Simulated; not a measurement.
# MnCo2Ge at 2 levels of theory: results, times and hardware

The system is a crystal of composition MnCo2Ge. A relaxation of cell and atoms at the r²SCAN level (4 atoms, 14×14×14 k mesh) took 5.9 min, on 1 thread of an Arm Neoverse V1. Every run below took under ten minutes.

Starting cell: 4 atoms, space group Fm-3m, edges of 4.054 Å, angles of 60°, 11.77 Å³ per atom. Relaxations of cell and atoms, run with an electronic-structure code. Further output: populations. Settings: a 14×14×14 k mesh; spin-polarised. Hardware for each run: 1 thread of an Arm Neoverse V1.

| Method | Basis | Relaxed volume (Å³/atom) | Gap (eV) | Net moment (μB) | Wall time |
| --- | --- | --- | --- | --- | --- |
| PBE-D3(BJ) | PAW, 420 eV | 11.43 | none | 5.00 | 2.9 min |
| r²SCAN | PAW, 500 eV | 11.48 | none | 5.02 | 5.9 min |

No ratio is drawn from the two times, since the runs differ in settings.

The r²SCAN run was launched with `dft run input.yaml --threads 1 --pin off --max-ram 2560MiB --backend cpu --events-out ev --progress --plain --runs-dir out`.

Times are wall-clock times, each measured once on a host shared with other jobs, which makes it rough. The program was a development build of December 2026, and later builds may differ in speed. With spin, its times can include a search for a lower state. Some runs may not have reached the lowest state. The results hold for the settings shown, and need not be converged.
